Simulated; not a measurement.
The cost of calculations on BeIn31O47

The system is a supercell of composition BeIn31O47. A run at the HSE06 level (79 atoms, 1×1×1 k mesh) finished in 5.3 min, on 8 threads of an Intel Xeon Platinum 8259CL (Cascade Lake).

Cell: 79 atoms, edges of 10.289 Å, angles of 90°, 13.79 Å³ per atom. Single points with forces, computed with an electronic-structure code. Settings: spin-polarised; total moment held. Each run used 8 threads of an Intel Xeon Platinum 8259CL (Cascade Lake).

Method  Basis                         k mesh         Gap (eV)  Largest force (eV/Å)  Net moment (μB)  Wall time
PBE     PAW (an earlier set), 420 eV  1×1×1 shifted  0.03      0.091                 1.00             38 s
r²SCAN  PAW (an earlier set), 500 eV  1×1×1          0.05      0.251                 1.00             38 s
HSE06   PAW (an earlier set), 420 eV  1×1×1          0.26      0.372                 1.00             5.3 min

No ratio to PBE is drawn for r²SCAN or HSE06, since the runs differ in settings. At one k point in this cell, the results of HSE06 may be off.

The HSE06 run was launched with:
    dft run input.yaml --threads 8 --pin off --max-ram 19783MiB --backend cpu --events-out ev --progress --plain --runs-dir out

Times are wall-clock times, each measured once on a shared host, where other jobs can slow it. The program was a development build of December 2026, and later builds may differ in speed. With spin, its times can include a search for a lower state. Gaps lie between the cell's highest filled and lowest empty level on the k mesh. The results hold for the settings shown, and need not be converged.
